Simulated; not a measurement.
The cost of calculations on C3H9NSi2

C3H9NSi2 (SMILES C[SiH](C#N)C[SiH3]) has 15 atoms, and is taken here as neutral and with spin multiplicity 1. A run at the CCSD(T)/def2-SVP level (137 basis functions) finished in 41 s, on 2 threads of an AMD EPYC 7R43 (Zen 3).

Neighbour distances: Si–C 1.87 to 1.89 Å, C–N 1.16 Å, Si–H 1.49 Å, C–H 1.10 Å. Single points, computed with an electronic-structure code. Hardware for each run: 2 threads of an AMD EPYC 7R43 (Zen 3).

Method   Basis                       Energy (hartree)  Correlation energy (hartree)  Wall time  Notes
MP2      def2-TZVPP (334 functions)  −752.21561        −0.93941                      20 s       14 frozen orbitals
CCSD(T)  def2-SVP (137 functions)    −751.73431        −0.86186                      41 s       14 frozen orbitals

No ratio is drawn from the two times, since the runs differ in settings.

Another geometry was used too. Neighbour distances: Si–C 1.87 to 1.91 Å, C–N 1.15 Å, Si–H 1.46 to 1.47 Å, C–H 1.09 Å. Single point, computed with an electronic-structure code. Settings: def2-SVP (137 functions); no search from other starts. r²SCAN-D4 took 4.5 s on 2 threads of an AMD EPYC 7R43 (Zen 3). Result: energy −753.01013 hartree, HOMO–LUMO gap 7.19 eV.

The CCSD(T)/def2-SVP run was launched with:
    dft run input.yaml --threads 2 --pin off --max-ram 5220MiB --events-out events.jsonl --progress --plain --runs-dir runs

Times are wall-clock times, each measured once on a shared host, where other jobs can slow it. The program was a development build of December 2026, and later builds may differ in speed. Unless noted, its times include a search for a lower state from other starts. The results hold for the settings shown, and need not be converged.
